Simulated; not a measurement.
How long does HSE06 take for GaAlSb2?

The system is a crystal of composition GaAlSb2. A run at the HSE06 level (8 atoms, 4×4×2 k mesh) needed 4.9 min, on 4 threads of an Arm Neoverse V1. Every run below took under ten minutes.

Cell: 8 atoms, space group Cm, edges of 7.539, 7.539 and 7.535 Å, angles of 99.6°, 99.6° and 33.6°, 29.16 Å³ per atom. Single points with forces, stress and bands on a path, computed with an electronic-structure code. Settings: no spin polarisation. Each run used 4 threads of an Arm Neoverse V1.

Method  Basis        k mesh  Gap (eV)  Pressure (GPa)  Largest force (eV/Å)  Wall time
PBE     PAW, 420 eV  6×6×4   0.61      1.5             0.062                 35 s
r²SCAN  PAW, 500 eV  6×6×4   0.91      0.0             0.001                 42 s
HSE06   PAW, 420 eV  4×4×2   1.24      0.0             0.065                 4.9 min
PBE0    PAW, 420 eV  4×4×2   1.84      −0.2            0.054                 4.8 min

No ratio to PBE is drawn for r²SCAN, HSE06 or PBE0, since the runs differ in settings.

Starting cell: 8 atoms, space group Cm, edges of 7.616, 7.616 and 7.608 Å, angles of 99.7°, 99.7° and 33.6°, 30.06 Å³ per atom. Relaxation of cell and atoms, computed with an electronic-structure code. Settings: plane waves to 500 eV with PAW; a 6×6×4 k mesh; no spin polarisation. r²SCAN took 3.1 min on 4 threads of an Arm Neoverse V1. Result: relaxed volume 29.16 Å³/atom, gap 0.91 eV.

The HSE06 run was launched with:
    dft run input.yaml --threads 4 --pin off --max-ram 6451MiB --backend cpu --events-out ev --progress --plain --runs-dir out

Times are wall-clock times, each measured once on a host shared with other jobs, which makes it rough. The program was a development build of December 2026, and later builds may differ in speed. Gaps are read on the k mesh, which can miss the band edges. Results belong to these settings; their convergence is not shown here.
